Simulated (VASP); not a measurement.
# How long does r²SCAN take for UP2?

The system is a crystal of composition UP2. A run at the r²SCAN level (6 atoms, 5×5×3 k mesh) finished in 5.4 min in VASP, with 1 MPI rank on an AMD EPYC 7R13 (Zen 3). Every run below took under ten minutes.

Cell: 6 atoms, space group P4/nmm, edges of 3.800, 3.800 and 7.762 Å, angles of 90°, 18.68 Å³ per atom. Single point with forces, stress and populations, run with VASP 6.6.1. Settings: plane waves to 510 eV with PAW (P, U); a 6×6×3 k mesh; spin-polarised. PBE+U (U = 6 eV on U) took 3.3 min with 1 MPI rank on an Intel Xeon Platinum 8488C (Sapphire Rapids). Result: no gap, pressure 14.6 GPa, largest force 0.221 eV/Å.

Another cell: 6 atoms, space group P4/nmm, edges of 3.813, 3.813 and 7.769 Å, angles of 90°, 18.82 Å³ per atom. Single point with forces and stress, run with VASP 6.6.1. Settings: plane waves to 800 eV with PAW (P, U); a 5×5×3 k mesh; no spin polarisation. r²SCAN took 5.4 min with 1 MPI rank on an AMD EPYC 7R13 (Zen 3). Result: no gap, pressure −3.5 GPa, largest force 0.399 eV/Å.

The time of r²SCAN includes a first step with PBE, which took 71 s. A busy host probably lengthened the run of r²SCAN.

Each step of the r²SCAN run was launched with `mpirun -np 1 vasp_std > vasp.out`.

Each time is the wall time of a single run on a shared host, where other jobs can slow it. Some runs may not have reached the lowest state. Results belong to these settings; their convergence is not shown here.
